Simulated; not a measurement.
# C4H3F5: results and run times by method

C4H3F5 has 12 atoms, and is taken here with a charge of +1 and with spin multiplicity 2. A run at the CCSD(T)/def2-TZVPP level (321 basis functions) finished in 2.7 min, on one NVIDIA H100 GPU and 2 threads of an AMD EPYC 7R13 (Zen 3).

Neighbour distances: C–F 1.34 to 1.36 Å, C–C 1.32 to 1.50 Å, C–H 1.09 to 1.10 Å. Single points, computed with an electronic-structure code. Settings: unrestricted. Hardware for each run: one NVIDIA H100 GPU and 2 threads of an AMD EPYC 7R13 (Zen 3).

| Method | Basis | Energy (hartree) | Correlation energy (hartree) | Wall time | Notes |
| --- | --- | --- | --- | --- | --- |
| PBE-D4 | def2-TZVPP (321 functions) | −652.65088 | – | 32 s |  |
| r²SCAN-D4 | def2-TZVPP (321 functions) | −653.01036 | – | 20 s |  |
| B3LYP-D4 | def2-TZVPP (321 functions) | −653.30357 | – | 16 s |  |
| PBE0-D4 | def2-TZVPP (321 functions) | −652.64368 | – | 23 s |  |
| ωB97M-V | def2-TZVPP (321 functions) | −653.11875 | – | 21 s |  |
| B2PLYP | def2-TZVPP (321 functions) | −652.89052 | – | 17 s | 9 frozen orbitals |
| MP2 | def2-QZVPP (603 functions) | −652.29368 | −1.97717 | 18 s | 9 frozen orbitals |
| CCSD(T) | def2-TZVPP (321 functions) | −652.20143 | −1.91287 | 2.7 min | 9 frozen orbitals |

No ratio to PBE-D4/def2-TZVPP is drawn for the higher levels, because of different settings or searches for a lower state.

The CCSD(T)/def2-TZVPP run was launched with `dft run in.yaml --threads 2 --pin off --events-out ev --progress --plain --max-ram 32768MiB --backend cuda --devices 0, --max-vram 18GiB`.

Each time is the wall time of a single run on a shared host, where other jobs can slow it. Other jobs may have used the GPU too. The program was a development build of December 2026, and later builds may differ in speed. Unless noted, its times include a search for a lower state from other starts. The results hold for the settings shown, and need not be converged.
